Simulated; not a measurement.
# Timings for CH5AlInN: BLYP and r²SCANh

CH5AlInN has 9 atoms, and is taken here with a charge of +1 and with spin multiplicity 2. A run at the r²SCANh/def2-SVP level (97 basis functions) finished in 22 s, on 4 threads of an Arm Neoverse V1.

Neighbour distances include: In–Al 2.56 Å, In–N 2.28 Å, Al–N 1.94 Å, Al–C 1.94 Å. Single point, run with an electronic-structure code. Settings: def2-SVP (97 functions); restricted open-shell; core potential. r²SCANh took 22 s on 4 threads of an Arm Neoverse V1. Result: energy −527.91312 hartree.

Another geometry was used too. Neighbour distances include: In–Al 2.63 Å, In–N 2.53 Å, Al–N 2.40 Å, Al–C 1.89 Å. The geometry need not be a minimum. Single point with forces, computed with an electronic-structure code. Settings: def2-SVP (97 functions); unrestricted; core potential. BLYP-D3(BJ)-ATM took 3.5 s on 4 threads of an Arm Neoverse V1. Result: energy −527.01088 hartree.

The r²SCANh run was launched with `dft run in.yaml --threads 4 --pin off --events-out ev --progress --plain --max-ram 10444MiB`.

Times are wall-clock times, each measured once on a shared host, where other jobs can slow it. The times of the program are those of a development build of December 2026. Unless noted, its times include a search for a lower state from other starts. Results belong to these settings; their convergence is not shown here.
